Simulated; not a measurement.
# Timings for ZnSi2NH6Cl: PBE0 and RPA@r²SCAN

ZnSi2NH6Cl has 11 atoms, and is taken here with a charge of +1 and with spin multiplicity 2. A run at the RPA@r²SCAN/x2c-TZVPPall level (305 basis functions) took 31 s, on 4 threads of an Intel Xeon Platinum 8375C (Ice Lake). Every run below took under a minute.

Neighbour distances: Zn–Cl 2.10 Å, Zn–N 1.83 Å, Si–N 1.74 Å, Si–H 1.50 Å. Single point, run with an electronic-structure code. Settings: def2-SVPD (177 functions); unrestricted. PBE0 took 16 s on 2 threads of an Arm Neoverse V2. Result: energy −2875.38082 hartree.

Another geometry was used too. Neighbour distances: Zn–Cl 2.14 Å, Zn–N 1.67 Å, Si–N 1.73 to 2.02 Å, Si–H 1.17 to 1.76 Å. No bond of normal length joins ZnSi2NH4Cl, H and H, which come within 1.78 Å. The geometry need not be a minimum. Single point, run with an electronic-structure code. Settings: x2c-TZVPPall (305 functions); unrestricted. RPA@r²SCAN (21 frozen orbitals) took 31 s on 4 threads of an Intel Xeon Platinum 8375C (Ice Lake). Result: energy −2893.91956 hartree, correlation energy −2.12968 hartree.

The RPA@r²SCAN/x2c-TZVPPall run was launched with `dft run in.yaml --threads 4 --pin off --events-out ev --progress --plain --max-ram 11315MiB`.

Times are wall-clock times, each measured once on a host shared with other jobs, which makes it rough. The times of the program are those of a development build of December 2026. Unless noted, its times include a search for a lower state from other starts. The results hold for the settings shown, and need not be converged.
